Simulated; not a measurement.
# C4H4F3NO: results and run times by method

C4H4F3NO (SMILES CC(F)(C#N)OC(F)F) has 13 atoms, and is taken here as neutral and with spin multiplicity 1. A run at the r²SCAN-D4/def2-SVP level (146 basis functions) finished in 2.1 s, on 4 threads of an Arm Neoverse V1. Every run below took under ten seconds.

Neighbour distances include: C–F 1.33 to 1.39 Å, C–O 1.36 to 1.40 Å, C–N 1.14 Å, C–C 1.47 to 1.52 Å. Single points, computed with an electronic-structure code. Hardware for each run: 4 threads of an Arm Neoverse V1.

| Method | Basis | Energy (hartree) | Wall time | Notes |
| --- | --- | --- | --- | --- |
| r²SCAN-D4 | def2-SVP (146 functions) | −583.58369 | 2.1 s | no search from other starts |
| HF | STO-3G (49 functions) | −573.62722 | 0.22 s |  |

No ratio is drawn from the two times, since the runs differ in settings.

The r²SCAN-D4/def2-SVP run was launched with `dft run input.yaml --threads 4 --pin off --max-ram 7830MiB --events-out events.jsonl --progress --plain --runs-dir runs`.

Each time is the wall time of a single run on a host shared with other jobs, which makes it rough. The times of the program are those of a development build of December 2026. Unless noted, its times include a search for a lower state from other starts. The results hold for the settings shown, and need not be converged.
